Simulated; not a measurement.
Si55C9: results and run times by method

The system is a periodic cell of composition Si55C9. A run at the r²SCAN level (64 atoms, 1×1×1 shifted k mesh) needed 5.1 s, on one NVIDIA GB300 GPU and 8 threads of an Arm Neoverse V2. Every run below took under ten seconds.

Cell: 64 atoms, space group P1, edges of 10.339 Å, angles of 90°, 17.27 Å³ per atom. Single points with forces, populations and analysis of states, computed with an electronic-structure code. Settings: a 1×1×1 shifted k mesh; no spin polarisation; symmetry off. Each run used one NVIDIA GB300 GPU and 8 threads of an Arm Neoverse V2.

Method  Basis        Gap (eV)  Largest force (eV/Å)  Wall time
PBE     PAW, 420 eV  0.65      9.583                 3.1 s
r²SCAN  PAW, 500 eV  0.83      9.804                 5.1 s

No ratio is drawn from the two times, since the runs differ in settings. The forces show that the atoms are well away from equilibrium.

Times are wall-clock times, each measured once on a shared host, where other jobs can slow it. Other jobs may have used the GPU too. The times of the program are those of a development build of December 2026. Gaps are read on the k mesh, which can miss the band edges. The results hold for the settings shown, and need not be converged.
